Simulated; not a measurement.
# How long does CCSD(T) take for C4H4O2Zr?

C4H4O2Zr has 11 atoms, and is taken here as neutral and with spin multiplicity 1. A run at the CCSD(T)/def2-SVP level (135 basis functions) finished in 63 s, on 2 threads of an Arm Neoverse V1. Every run below took under five minutes.

Neighbour distances include: Zr–O 1.93 to 2.18 Å, Zr–C 2.19 to 2.25 Å, C–O 1.25 Å, C–C 1.32 Å. Single points, computed with an electronic-structure code. Settings: core potential. Hardware for each run: 2 threads of an Arm Neoverse V1.
- MP2 (def2-TZVPP, 298 functions; 6 frozen orbitals): 16 s; energy −351.61101 hartree, correlation energy −1.45995 hartree
- CCSD(T) (def2-SVP, 135 functions; 6 frozen orbitals): 63 s; energy −350.99423 hartree, correlation energy −1.21964 hartree

No cost ratio is given, since the runs differ in settings.

Another geometry was used too. Neighbour distances include: Zr–O 1.88 to 1.99 Å, Zr–C 2.19 to 2.27 Å, C–O 1.28 Å, C–C 1.33 Å. Single point, run with an electronic-structure code. Settings: def2-SVP (135 functions); no search from other starts; core potential. r²SCAN-D4 took 4.5 s on 2 threads of an Arm Neoverse V1. Result: energy −351.92061 hartree, HOMO–LUMO gap 1.40 eV.

The CCSD(T)/def2-SVP run was launched with `dft run input.yaml --threads 2 --pin off --max-ram 6090MiB --events-out events.jsonl --progress --plain --runs-dir runs`.

Each time is the wall time of a single run on a shared host, where other jobs can slow it. The program was a development build of December 2026, and later builds may differ in speed. Unless noted, its times include a search for a lower state from other starts. Results belong to these settings; their convergence is not shown here.
